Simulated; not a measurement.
# What PBE and HSE06 cost for U3As2Se

The system is a crystal of composition U3As2Se. A run at the HSE06 level (6 atoms, 6×6×2 k mesh) finished in 3.7 min, on 8 threads of an Arm Neoverse V1, building on an earlier run.

Cell: 6 atoms, space group P-3m1, edges of 4.324, 4.324 and 10.353 Å, angles of 90°, 90° and 120°, 27.95 Å³ per atom. Single points with forces, stress, populations and fields on a grid, computed with an electronic-structure code. Settings: plane waves to 420 eV with PAW; a 6×6×2 k mesh; spin-polarised. Each run used 8 threads of an Arm Neoverse V1.

| Method | Gap (eV) | Pressure (GPa) | Largest force (eV/Å) | Net moment (μB) | Wall time | Notes |
| --- | --- | --- | --- | --- | --- | --- |
| PBE | none | −8.4 | 0.221 | 3.01 | 95 s |  |
| HSE06 | none | −3.2 | 0.052 | 3.17 | 3.7 min | started from an earlier run; also DOS |

No ratio is drawn from the two times, since the runs differ in settings.

The HSE06 run was launched with `dft run input.yaml --threads 8 --pin off --max-ram 12288MiB --backend cpu --events-out ev --progress --plain --runs-dir out`.

Times are wall-clock times, each measured once on a shared host, where other jobs can slow it. The times of the program are those of a development build of December 2026. With spin, its times can include a search for a lower state. Some runs may not have reached the lowest state. The results hold for the settings shown, and need not be converged.
